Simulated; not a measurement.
# How long does CCSD(T) take for CH2ClFSi?

CH2ClFSi has 6 atoms, and is taken here as neutral and with spin multiplicity 1. A run at the CCSD(T)/def2-TZVPP level (174 basis functions) needed 1.7 min, on 2 threads of an Intel Xeon Platinum 8175M (Skylake). Every run below took under five minutes.

Neighbour distances: Si–Cl 2.05 Å, Si–C 1.65 Å, F–H 0.92 Å, C–H 1.08 Å. No bond of normal length joins CHClSi and HF, which come within 2.51 Å. Single points, computed with an electronic-structure code. Settings: def2-TZVPP (174 functions). Hardware for each run: 2 threads of an Intel Xeon Platinum 8175M (Skylake).
- PBE-D4: 3.0 s; energy −888.35061 hartree
- r²SCAN-D4: 4.6 s; energy −888.70015 hartree
- B3LYP-D4: 4.4 s; energy −888.86647 hartree
- PBE0-D4: 4.3 s; energy −888.40347 hartree, HOMO–LUMO gap 3.25 eV
- ωB97M-V: 12 s; energy −888.73358 hartree
- CCSD(T) (12 frozen orbitals): 1.7 min; energy −887.66235 hartree, correlation energy −0.80234 hartree

On like hardware and at like settings, r²SCAN-D4 took about 1.6 times as long as PBE-D4, ωB97M-V about 3.9 times and CCSD(T) about 34 times.

The CCSD(T) run was launched with `dft run in.yaml --threads 2 --pin off --events-out ev --progress --plain --max-ram 4352MiB`.

Each time is the wall time of a single run on a shared host, where other jobs can slow it. The times of the program are those of a development build of December 2026. Unless noted, its times include a search for a lower state from other starts. Results belong to these settings; their convergence is not shown here.
